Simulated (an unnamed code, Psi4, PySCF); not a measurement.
How long does CCSD(T) take for C4H10Zn?

C4H10Zn (SMILES C[CH2][Zn][CH2]C) has 15 atoms, and is taken here as neutral and with spin multiplicity 1. A run at the CCSD(T)/def2-TZVPP level (328 basis functions) finished in 11 s in the unnamed code, on one NVIDIA H100 GPU and 2 threads of an AMD EPYC 7R13 (Zen 3).

Neighbour distances: Zn–C 1.96 Å, C–C 1.53 Å, C–H 1.09 to 1.10 Å. Single points, computed with the unnamed code. Each run used one NVIDIA H100 GPU and 2 threads of an AMD EPYC 7R13 (Zen 3).

Method     Basis                       Energy (hartree)  Correlation energy (hartree)  HOMO–LUMO gap (eV)  Dipole (D)  Wall time  Notes
LDA        def2-TZVPP (328 functions)  −1933.46485       –                             4.51                –           3.4 s
revPBE-D4  def2-TZVPP (328 functions)  −1937.74439       –                             4.63                –           3.1 s
B97M-V     def2-TZVPP (328 functions)  −1937.52845       –                             4.85                –           6.0 s
r²SCAN-D4  def2-TZVPP (328 functions)  −1937.76696       –                             5.13                0.19        4.5 s      also forces
HSE06-D4   def2-TZVPP (328 functions)  −1937.42732       –                             5.66                –           4.8 s
PBE0-D4    def2-TZVPP (328 functions)  −1937.44006       –                             6.41                –           3.9 s
ωB97X-V    def2-TZVPP (328 functions)  −1937.66751       –                             10.38               –           7.0 s
B2PLYP     def2-TZVPP (328 functions)  −1937.44360       –                             –                   –           5.5 s      13 frozen orbitals
MP2        def2-QZVPP (628 functions)  −1936.48593       −1.31478                      –                   –           6.0 s      13 frozen orbitals
RPA@PBE    def2-TZVPP (328 functions)  −1936.91862       −1.87026                      –                   –           6.0 s      13 frozen orbitals
CCSD(T)    def2-TZVPP (328 functions)  −1936.40232       −1.27996                      –                   –           11 s       13 frozen orbitals

No ratio to LDA/def2-TZVPP is drawn for the higher levels, because of different settings or a GPU on a shared host.

Neighbour distances: Zn–C 1.96 Å, C–C 1.53 Å, C–H 1.09 to 1.10 Å. Single points, run with Psi4 1.11. Settings: 6-31G* (110 functions).

Method     Energy (hartree)  Correlation energy (hartree)  HOMO–LUMO gap (eV)  Dipole (D)  Hardware                                             Notes
revPBE     −1937.31611       –                             4.66                0.17        1 thread, Intel Xeon 6975P-C (Granite Rapids)        also forces
M06-L      −1937.40050       –                             5.17                0.25        1 thread, Intel Xeon 6975P-C (Granite Rapids)        also forces
HF         −1934.75189       –                             11.37               0.33        1 thread, Intel Xeon Platinum 8259CL (Cascade Lake)
CAM-B3LYP  −1937.49848       –                             8.44                0.22        1 thread, Intel Xeon 6975P-C (Granite Rapids)        also forces
B2PLYP     −1936.93993       –                             –                   –           1 thread, Intel Xeon 6975P-C (Granite Rapids)        9 frozen orbitals; density fitting for correlation
MP2        −1935.59444       −0.84255                      –                   –           1 thread, Intel Xeon Platinum 8259CL (Cascade Lake)  9 frozen orbitals
MP3        −1935.58525       −0.83335                      –                   –           1 thread, Intel Xeon Platinum 8259CL (Cascade Lake)  9 frozen orbitals
CCSD       −1935.61621       −0.86432                      –                   –           1 thread, Intel Xeon Platinum 8259CL (Cascade Lake)  9 frozen orbitals

MP2 gives 97 % of the correlation energy of CCSD.

Neighbour distances at the start: Zn–C 1.94 Å, C–C 1.54 Å, C–H 1.08 to 1.13 Å. Geometry optimisations, computed with the unnamed code. Settings: def2-TZVPP (328 functions).

Method  Energy (hartree)  Correlation energy (hartree)  Wall time  Hardware                                        Notes
PBE     −1937.38428       –                             44 s       6 threads, Arm Neoverse N1
r²SCAN  −1937.76472       –                             80 s       6 threads, Arm Neoverse N1
B3LYP   −1937.94688       –                             81 s       6 threads, Arm Neoverse N1
MP2     −1936.68870       −1.56755                      96 s       6 threads, Intel Xeon 6975P-C (Granite Rapids)  9 frozen orbitals

No ratio to PBE is drawn for r²SCAN, B3LYP or MP2, because of different hardware or possibly different numbers of steps.

Neighbour distances: Zn–C 1.96 Å, C–C 1.53 Å, C–H 1.09 to 1.10 Å. Single points, run with PySCF 2.14.0. Settings: 6-31G* (110 functions). Hardware for each run: 1 thread of an Arm Neoverse V1.

Method  Energy (hartree)  HOMO–LUMO gap (eV)  Dipole (D)  Notes
PBE     −1936.98200       4.58                0.16
r²SCAN  −1937.36067       5.12                0.19
PBE0    −1937.04621       6.43                0.21
B2PLYP  −1936.94000       –                   –           9 frozen orbitals

The CCSD(T)/def2-TZVPP run was launched with:
    dft run in.yaml --threads 2 --pin off --events-out ev --progress --plain --max-ram 22528MiB --backend cuda --devices 0, --max-vram 18GiB

Times are wall-clock times, each measured once on a host shared with other jobs, which makes it rough. Other jobs may have used the GPU too. The times of the unnamed code are those of a development build of December 2026. Unless noted, its times include a search for a lower state from other starts. The results hold for the settings shown, and need not be converged.
